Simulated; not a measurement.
# CHClGa at 14 levels of theory: results, times and hardware

CHClGa has 4 atoms, and is taken here as neutral and with spin multiplicity 4, which need not be its ground state. A run at the CCSDT(Q)/cc-pVDZ level (64 basis functions) finished in 72 s, on 1 thread of an Arm Neoverse V1. Every run below took under five minutes.

Neighbour distances: Ga–Cl 2.14 Å, Ga–C 1.93 Å, Ga–H 1.55 Å. Single points, computed with an electronic-structure code. Settings: cc-pVDZ (64 functions). Each run used 1 thread of an Arm Neoverse V1.

| Method | Energy (hartree) | Correlation energy (hartree) | Wall time | Notes |
| --- | --- | --- | --- | --- |
| BLYP | −2423.62166 | – | 2.6 s | unrestricted |
| PBE | −2423.03968 | – | 2.6 s | unrestricted |
| r²SCAN | −2423.52148 | – | 6.5 s | unrestricted |
| HF | −2421.09468 | – | 1.2 s | unrestricted |
| B3LYP | −2423.63967 | – | 3.4 s | unrestricted |
| PBE0 | −2423.12845 | – | 3.9 s | unrestricted |
| ωB97M-V | −2423.43652 | – | 15 s | unrestricted |
| B2PLYP | −2422.97405 | – | 4.0 s | 20 frozen orbitals; unrestricted |
| MP2 | −2421.34103 | −0.24815 | 3.4 s | 20 frozen orbitals; restricted open-shell; also forces |
| RPA@PBE | −2421.50873 | −0.46016 | 3.3 s | 20 frozen orbitals; unrestricted |
| CCSD(T) | −2421.38491 | −0.29023 | 3.3 s | 20 frozen orbitals; unrestricted |
| BCCD(T) | −2421.38499 | −0.29031 | 3.8 s | 20 frozen orbitals; unrestricted |
| CCSDT(Q) | −2421.38658 | −0.29189 | 72 s | 20 frozen orbitals; unrestricted |

No ratio to PBE is drawn for the higher levels, because of different settings or searches for a lower state. CCSDT(Q) lies 1.67 millihartree below CCSD(T).

Another geometry was used too. Neighbour distances: Ga–Cl 2.17 Å, Ga–C 1.93 Å, Ga–H 1.54 Å. The geometry need not be a minimum. Single points, computed with an electronic-structure code. Hardware for each run: 1 thread of an Arm Neoverse V1.

| Method | Basis | Energy (hartree) | Wall time | Notes |
| --- | --- | --- | --- | --- |
| PBE | cc-pVDZ (64 functions) | −2423.03984 | 2.8 s | unrestricted |
| SC-NEVPT2(3,5) | STO-3G (33 functions) | −2393.44617 | 5.5 s | frozen core; restricted open-shell |

No cost ratio is given, since the runs differ in settings.

The CCSDT(Q)/cc-pVDZ run was launched with `dft run in.yaml --threads 1 --pin off --events-out ev --progress --plain --max-ram 2393MiB`.

Times are wall-clock times, each measured once on a shared host, where other jobs can slow it. The times of the program are those of a development build of December 2026. Unless noted, its times include a search for a lower state from other starts. Results belong to these settings; their convergence is not shown here.
